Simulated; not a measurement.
# How long does CCSD(T) take for C6H7BrO?

C6H7BrO (SMILES C#CC1COCC1Br) has 15 atoms, and is taken here as neutral and with spin multiplicity 1. A run at the CCSD(T)/def2-SVP level (165 basis functions) needed 3.9 min, on 2 threads of an Intel Xeon at 2.5 GHz (Skylake/Cascade Lake). Every run below took under five minutes.

Neighbour distances: C–Br 1.98 Å, C–O 1.42 Å, C–C 1.21 to 1.55 Å, C–H 1.07 to 1.11 Å. Single points, computed with an electronic-structure code. Hardware for each run: 2 threads of an Intel Xeon at 2.5 GHz (Skylake/Cascade Lake).
- MP2 (def2-TZVPP, 363 functions; 16 frozen orbitals): 66 s; energy −2880.07239 hartree, correlation energy −1.47833 hartree
- CCSD(T) (def2-SVP, 165 functions; 16 frozen orbitals): 3.9 min; energy −2879.23689 hartree, correlation energy −1.30520 hartree

No cost ratio is given, since the runs differ in settings.

Another geometry was used too. Neighbour distances: C–Br 1.96 Å, C–O 1.41 to 1.42 Å, C–C 1.20 to 1.54 Å, C–H 1.05 to 1.10 Å. Single point, computed with an electronic-structure code. Settings: def2-SVP (165 functions); no search from other starts. r²SCAN-D4 took 9.6 s on 2 threads of an Intel Xeon at 2.5 GHz (Skylake/Cascade Lake). Result: energy −2881.41688 hartree, HOMO–LUMO gap 4.89 eV.

The CCSD(T)/def2-SVP run was launched with `dft run input.yaml --threads 2 --pin off --max-ram 5220MiB --events-out events.jsonl --progress --plain --runs-dir runs`.

Times are wall-clock times, each measured once on a host shared with other jobs, which makes it rough. The times of the program are those of a development build of December 2026. Unless noted, its times include a search for a lower state from other starts. Results belong to these settings; their convergence is not shown here.
